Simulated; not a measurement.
What PBE and r²SCAN cost for K3SbF6

The system is a crystal of composition K3SbF6. A run at the r²SCAN level (10 atoms, 6×6×6 k mesh) finished in 59 s, on 2 threads of an Arm Neoverse N1. Every run below took under five minutes.

Cell: 10 atoms, space group Fm-3m, edges of 6.691 Å, angles of 60°, 21.18 Å³ per atom. Single points with forces, stress, Bader charges and fields on a grid, computed with an electronic-structure code. Settings: a 6×6×6 k mesh; no spin polarisation.

Method  Basis        Gap (eV)  Pressure (GPa)  Largest force (eV/Å)  Wall time  Hardware
PBE     PAW, 420 eV  3.84      0.2             0.086                 64 s       1 thread, Arm Neoverse V1
r²SCAN  PAW, 500 eV  4.23      −1.5            0.063                 59 s       2 threads, Arm Neoverse N1

No cost ratio is given, since the runs differ in hardware and settings.

The r²SCAN run was launched with:
    dft run input.yaml --threads 2 --pin off --max-ram 4096MiB --backend cpu --events-out ev --progress --plain --runs-dir out

Times are wall-clock times, each measured once on a shared host, where other jobs can slow it. The program was a development build of December 2026, and later builds may differ in speed. Gaps are read on the k mesh, which can miss the band edges. Results belong to these settings; their convergence is not shown here.
